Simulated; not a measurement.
# CH6OSeSi at 11 levels of theory: results, times and hardware

CH6OSeSi (SMILES OC([SiH3])[SeH]) has 10 atoms, and is taken here as neutral and with spin multiplicity 1. A run at the CCSD(T)/def2-TZVPP level (236 basis functions) took 2.7 min, on 4 threads of an Arm Neoverse V1.

Neighbour distances include: C–Se 1.98 Å, Si–C 1.90 Å, C–O 1.40 Å, Se–H 1.47 Å. Single points, computed with an electronic-structure code. Each one ran with 4 threads of an Arm Neoverse V1.

| Method | Basis | Energy (hartree) | Correlation energy (hartree) | HOMO–LUMO gap (eV) | Dipole (D) | Wall time | Notes |
| --- | --- | --- | --- | --- | --- | --- | --- |
| BLYP-D4 | def2-TZVPP (236 functions) | −2808.03197 | – | 4.47 | – | 2.1 s |  |
| revPBE-D4 | def2-TZVPP (236 functions) | −2807.74866 | – | 4.57 | – | 2.0 s |  |
| B97M-V | def2-TZVPP (236 functions) | −2807.48343 | – | 5.08 | – | 10 s |  |
| r²SCAN-D4 | def2-TZVPP (236 functions) | −2807.92192 | – | 5.09 | 1.84 | 5.5 s | also forces |
| CAM-B3LYP-D4 | def2-TZVPP (236 functions) | −2808.10915 | – | 8.87 | – | 3.8 s |  |
| HSE06-D4 | def2-TZVPP (236 functions) | −2807.48051 | – | 5.80 | – | 3.5 s |  |
| PBE0-D4 | def2-TZVPP (236 functions) | −2807.49054 | – | 6.58 | – | 3.3 s |  |
| PBE-QIDH | def2-TZVPP (236 functions) | −2807.06615 | – | – | – | 6.0 s | 16 frozen orbitals |
| MP2 | def2-QZVPP (453 functions) | −2806.26026 | −1.16353 | – | – | 24 s | 16 frozen orbitals |
| RPA@PBE | def2-TZVPP (236 functions) | −2806.31113 | −1.33675 | – | – | 5.0 s | 16 frozen orbitals |
| CCSD(T) | def2-TZVPP (236 functions) | −2805.92501 | −0.89028 | – | – | 2.7 min | 16 frozen orbitals |

On like hardware and at like settings, PBE-QIDH/def2-TZVPP took about 2.9 times as long as BLYP-D4/def2-TZVPP, RPA@PBE/def2-TZVPP about 2.4 times and CCSD(T)/def2-TZVPP about 78 times. No ratio to BLYP-D4/def2-TZVPP is drawn for r²SCAN-D4/def2-TZVPP or MP2/def2-QZVPP, since the runs differ in settings.

Each time is the wall time of a single run on a shared host, where other jobs can slow it. The program was a development build of December 2026, and later builds may differ in speed. Unless noted, its times include a search for a lower state from other starts. The results hold for the settings shown, and need not be converged.
